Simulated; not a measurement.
# The cost of calculations on Si12

Si12 has 12 atoms, and is taken here with a charge of −1 and with spin multiplicity 2. A run at the PBE0-D4/def2-SVP level (216 basis functions) finished in 35 s, on 4 threads of an Intel Xeon at 2.5 GHz, building on an earlier run. Every run below took under five minutes.

Neighbour distances: Si–Si 2.21 to 2.70 Å. Single points, computed with an electronic-structure code. Settings: def2-SVP (216 functions); unrestricted; no search from other starts; started from an earlier run. Each run used 4 threads of an Intel Xeon at 2.5 GHz.

| Method | Energy (hartree) | Wall time | Notes |
| --- | --- | --- | --- |
| PBE-D4 | −3471.21356 | 27 s | also forces |
| r²SCAN-D4 | −3472.59461 | 78 s |  |
| PBE0-D4 | −3471.48567 | 35 s |  |

No ratio to PBE-D4 is drawn for r²SCAN-D4 or PBE0-D4, since the runs differ in settings.

The PBE0-D4 run was launched with `dft run in.yaml --threads 4 --pin off --events-out ev --progress --plain --max-ram 6963MiB`.

Each time is the wall time of a single run on a shared host, where other jobs can slow it. The times of the program are those of a development build of December 2026. The results hold for the settings shown, and need not be converged.
